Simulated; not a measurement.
C18H12 at 2 levels of theory: results, times and hardware

C18H12 (SMILES c1ccc2c(c1)ccc1ccc3ccccc3c12) has 30 atoms, and is taken here as neutral and with spin multiplicity 3, which need not be its ground state. A run at the MP2/def2-mTZVP level (378 basis functions) finished in 8.0 s, on one NVIDIA H100 GPU and 10 threads of an AMD EPYC 7R13 (Zen 3). Every run below took under ten seconds.

Neighbour distances: C–C 1.35 to 1.44 Å, C–H 1.08 Å. Single point, computed with an electronic-structure code. Settings: 6-31G (186 functions); unrestricted. LDA took 8.0 s on 10 threads of an AMD EPYC 7R13 (Zen 3). Result: energy −686.55144 hartree.

Another geometry was used too. Neighbour distances: C–C 1.05 to 1.58 Å, C–H 0.85 to 1.18 Å. The geometry need not be a minimum. Single point with forces, computed with an electronic-structure code. Settings: def2-mTZVP (378 functions); restricted open-shell. MP2 (18 frozen orbitals) took 8.0 s on one NVIDIA H100 GPU and 10 threads of an AMD EPYC 7R13 (Zen 3). Result: energy −690.63718 hartree, correlation energy −2.37175 hartree.

The MP2/def2-mTZVP run was launched with:
    dft run in.yaml --threads 10 --pin off --events-out ev --progress --plain --max-ram 110592MiB --backend cuda --devices 0, --max-vram 75GiB

Times are wall-clock times, each measured once on a host shared with other jobs, which makes it rough. The times of the program are those of a development build of December 2026. Unless noted, its times include a search for a lower state from other starts. The results hold for the settings shown, and need not be converged.
